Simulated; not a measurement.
# What r²SCAN and CCSD(T) cost for C3H5FO2Se

C3H5FO2Se (SMILES O=COC[Se]CF) has 12 atoms, and is taken here as neutral and with spin multiplicity 1. A run at the CCSD(T)/def2-SVP level (141 basis functions) took 55 s, on 2 threads of an Intel Xeon at 2.7 GHz. Every run below took under a minute.

Neighbour distances: C–Se 1.96 to 1.97 Å, C–F 1.37 Å, C–O 1.20 to 1.42 Å, C–H 1.10 to 1.11 Å. Single points, run with an electronic-structure code. Each one ran with 2 threads of an Intel Xeon at 2.7 GHz.

| Method | Basis | Energy (hartree) | Correlation energy (hartree) | Wall time | Notes |
| --- | --- | --- | --- | --- | --- |
| MP2 | def2-TZVPP (304 functions) | −2767.13804 | −1.48065 | 15 s | 15 frozen orbitals |
| CCSD(T) | def2-SVP (141 functions) | −2766.17450 | −1.25916 | 55 s | 15 frozen orbitals |

No cost ratio is given, since the runs differ in settings.

Another geometry was used too. Neighbour distances: C–Se 1.98 to 1.99 Å, C–F 1.35 Å, C–O 1.20 to 1.41 Å, C–H 1.09 to 1.10 Å. Single point, run with an electronic-structure code. Settings: def2-SVP (141 functions); no search from other starts. r²SCAN-D4 took 2.9 s on 2 threads of an Intel Xeon at 2.7 GHz. Result: energy −2768.37938 hartree, HOMO–LUMO gap 4.28 eV.

The CCSD(T)/def2-SVP run was launched with `dft run input.yaml --threads 2 --pin off --max-ram 5220MiB --events-out events.jsonl --progress --plain --runs-dir runs`.

Each time is the wall time of a single run on a host shared with other jobs, which makes it rough. The times of the program are those of a development build of December 2026. Unless noted, its times include a search for a lower state from other starts. The results hold for the settings shown, and need not be converged.
